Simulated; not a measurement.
# CKO: results and run times by method

CKO (SMILES [C-]#[O+].[K+]) has 3 atoms, and is taken here with a charge of +1 and with spin multiplicity 1. A run at the CCSD(T)/def2-TZVPPD level (113 basis functions) finished in 2.2 s, on 2 threads of an Arm Neoverse V2. Every run below took under ten seconds.

Neighbour distances: C–O 1.12 Å. No bond of normal length joins K and CO, which come within 4.66 Å. Single points, run with an electronic-structure code. Settings: def2-TZVPPD (113 functions). Each run used 2 threads of an Arm Neoverse V2.

| Method | Energy (hartree) | Correlation energy (hartree) | HOMO–LUMO gap (eV) | Wall time | Notes |
| --- | --- | --- | --- | --- | --- |
| PBE-D4 | −712.76735 | – | – | 0.85 s |  |
| r²SCAN-D4 | −713.01763 | – | – | 1.6 s |  |
| B3LYP-D4 | −713.12863 | – | – | 1.1 s |  |
| PBE0-D4 | −712.81445 | – | 8.49 | 0.90 s |  |
| ωB97M-V | −713.06691 | – | – | 3.6 s |  |
| CCSD(T) | −712.33391 | −0.53875 | – | 2.2 s | 7 frozen orbitals |

With matching settings and hardware, ωB97M-V took about 2.3 times as long as r²SCAN-D4, and CCSD(T) about 1.4 times. No ratio to r²SCAN-D4 is drawn for PBE0-D4, because of a very short run.

The CCSD(T) run was launched with `dft run in.yaml --threads 2 --pin off --events-out ev --progress --plain --max-ram 5222MiB`.

Times are wall-clock times, each measured once on a host shared with other jobs, which makes it rough. The times of the program are those of a development build of December 2026. Unless noted, its times include a search for a lower state from other starts. Results belong to these settings; their convergence is not shown here.
